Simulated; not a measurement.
# Timings for GaNOF: HF and r²SCAN

GaNOF (SMILES [N-]=[O+][Ga][F]) has 4 atoms, and is taken here as neutral and with spin multiplicity 2. A run at the r²SCAN-D4/def2-SVP level (74 basis functions) finished in 2.5 s, on 1 thread of an Intel Xeon 6975P-C (Granite Rapids).

Neighbour distances: Ga–F 1.79 Å, Ga–O 2.26 Å, N–O 1.17 Å. Single points, run with an electronic-structure code. Settings: unrestricted. Hardware for each run: 1 thread of an Intel Xeon 6975P-C (Granite Rapids).

| Method | Basis | Energy (hartree) | Wall time | Notes |
| --- | --- | --- | --- | --- |
| r²SCAN-D4 | def2-SVP (74 functions) | −2154.08795 | 2.5 s | no search from other starts |
| HF | STO-3G (33 functions) | −2126.53619 | 5.1 s |  |

No cost ratio is given, since the runs differ in settings. ⟨S²⟩ of the unrestricted determinant reaches 2.04, against 0.75 for a pure spin state.

The r²SCAN-D4/def2-SVP run was launched with `dft run input.yaml --threads 1 --pin off --max-ram 2610MiB --events-out events.jsonl --progress --plain --runs-dir runs`.

Times are wall-clock times, each measured once on a host shared with other jobs, which makes it rough. The times of the program are those of a development build of December 2026. Unless noted, its times include a search for a lower state from other starts. Results belong to these settings; their convergence is not shown here.
